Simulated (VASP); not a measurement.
# What LDA and r²SCAN cost for YScB2O6

The system is a crystal of composition YScB2O6. A run at the r²SCAN level (10 atoms, 4×4×4 k mesh) needed 13 min in VASP, with 1 MPI rank on an Intel Xeon.

Cell: 10 atoms, space group R-3, edges of 6.075 Å, angles of 47.7°, 11.22 Å³ per atom. Single points with forces and stress, run with VASP 6.6.1. Settings: a 4×4×4 k mesh; no spin polarisation.

| Method | Basis | Gap (eV) | Pressure (GPa) | Largest force (eV/Å) | Wall time | Hardware |
| --- | --- | --- | --- | --- | --- | --- |
| LDA | PAW (B, O, Sc_sv, Y_sv), 520 eV | 4.35 | −9.7 | 0.162 | 5.7 min | 1 MPI rank, AMD EPYC 7R13 (Zen 3) |
| r²SCAN | PAW (B, O, Sc_sv, Y_sv), 660 eV | 5.10 | −4.5 | 0.230 | 13 min | 1 MPI rank, Intel Xeon |

No cost ratio is given, since the runs differ in hardware and settings. The time of r²SCAN includes a first step with PBE, which took 3.9 min.

Each step of the r²SCAN run was launched with `mpirun -np 1 vasp_std > vasp.out`.

Each time is the wall time of a single run on a shared host, where other jobs can slow it. Gaps are read on the k mesh, which can miss the band edges. The results hold for the settings shown, and need not be converged.
